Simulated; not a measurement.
# What PBE and HSE06 cost for WMo31S64

The system is a supercell of composition WMo31S64 with a charge of −1 per cell. A run at the HSE06 level (96 atoms, 1×1×1 shifted k mesh) needed 97 s, on one NVIDIA H100 GPU and 4 threads of an AMD EPYC 7R13 (Zen 3), building on an earlier run. Every run below took under five minutes.

Cell: 96 atoms, edges of 12.489, 12.489 and 12.083 Å, angles of 90°, 90° and 120°, 17.00 Å³ per atom. Single points with forces, computed with an electronic-structure code. Settings: spin-polarised; total moment held. Hardware for each run: one NVIDIA H100 GPU and 4 threads of an AMD EPYC 7R13 (Zen 3).
- PBE (plane waves to 420 eV with PAW (an earlier set); 2×2×2 shifted mesh; started from an earlier run; also populations, field gradients and analysis of states): 43 s; no gap, largest force 0.038 eV/Å, net moment 1.00 μB
- r²SCAN (plane waves to 500 eV with PAW (an earlier set); 1×1×1 shifted mesh): 8.9 s; gap 0.03 eV, largest force 0.244 eV/Å, net moment 1.00 μB
- HSE06 (plane waves to 420 eV with PAW (an earlier set); 1×1×1 shifted mesh; started from an earlier run; also populations, field gradients and analysis of states): 97 s; largest force 0.557 eV/Å

No ratio to PBE is drawn for r²SCAN or HSE06, since the runs differ in settings. At one k point in this cell, the results of HSE06 may be off.

Times are wall-clock times, each measured once on a host shared with other jobs, which makes it rough. Other jobs may have used the GPU too. The program was a development build of December 2026, and later builds may differ in speed. With spin, its times can include a search for a lower state. Gaps lie between the cell's highest filled and lowest empty level on the k mesh. Results belong to these settings; their convergence is not shown here.
